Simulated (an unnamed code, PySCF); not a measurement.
# The cost of calculations on C3H8O2SeSi

C3H8O2SeSi (SMILES O[SiH](O)[Se]C1CC1) has 15 atoms, and is taken here as neutral and with spin multiplicity 1.

Neighbour distances include: Si–Se 2.29 Å, C–Se 1.94 Å, Si–O 1.61 to 1.62 Å, C–C 1.49 to 1.50 Å. Single points, computed with the unnamed code. Each run used 4 threads of an Arm Neoverse V1.

| Method | Basis | Energy (hartree) | Wall time | Notes |
| --- | --- | --- | --- | --- |
| r²SCAN-D4 | def2-SVP (160 functions) | −2959.94643 | 2.5 s | no search from other starts |
| HF | STO-3G (60 functions) | −2923.74487 | 0.28 s |  |

Neighbour distances include: Si–Se 2.29 Å, C–Se 1.94 Å, Si–O 1.61 to 1.62 Å, C–C 1.49 to 1.50 Å. NMR calculation with field gradients and fields on a grid, run with PySCF 2.14.0 (with in-house routines). Settings: pcSseg-1 (190 functions); density fitting; PBE0. Result: mean C shielding 176.5 ppm, mean H shielding 29.91 ppm, HOMO–LUMO gap 6.57 eV.

The r²SCAN-D4/def2-SVP run was launched with `dft run input.yaml --threads 4 --pin off --max-ram 7830MiB --events-out events.jsonl --progress --plain --runs-dir runs`.

Times are wall-clock times, each measured once on a host shared with other jobs, which makes it rough. The times of the unnamed code are those of a development build of December 2026. Unless noted, its times include a search for a lower state from other starts. Results belong to these settings; their convergence is not shown here.
